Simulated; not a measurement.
# How long does PBE0 take for CH3BFMg?

CH3BFMg has 7 atoms, and is taken here with a charge of +1 and with spin multiplicity 3, which need not be its ground state. A run at the PBE0/def2-TZVPD level (176 basis functions) took 31 s, on 1 thread of an AMD EPYC (Zen 3). Every run below took under a minute.

Neighbour distances include: Mg–F 2.16 Å, Mg–C 2.11 Å, Mg–B 2.58 Å, B–F 1.41 Å. Single point, run with an electronic-structure code. Settings: def2-TZVPD (176 functions); unrestricted. PBE0 took 31 s on 1 thread of an AMD EPYC (Zen 3). Result: energy −364.15144 hartree.

Another geometry was used too. Neighbour distances include: Mg–F 2.14 Å, Mg–C 2.10 Å, Mg–B 2.57 Å, B–F 1.35 Å. Single point, computed with an electronic-structure code. Settings: def2-SVP (75 functions); unrestricted; no search from other starts. r²SCAN-D4 took 7.8 s on 1 thread of an AMD EPYC (Zen 3). Result: energy −364.06766 hartree.

The PBE0/def2-TZVPD run was launched with `dft run input.yaml --threads 1 --pin off --max-ram 2610MiB --events-out events.jsonl --progress --plain --runs-dir runs`.

Times are wall-clock times, each measured once on a shared host, where other jobs can slow it. The times of the program are those of a development build of December 2026. Unless noted, its times include a search for a lower state from other starts. Results belong to these settings; their convergence is not shown here.
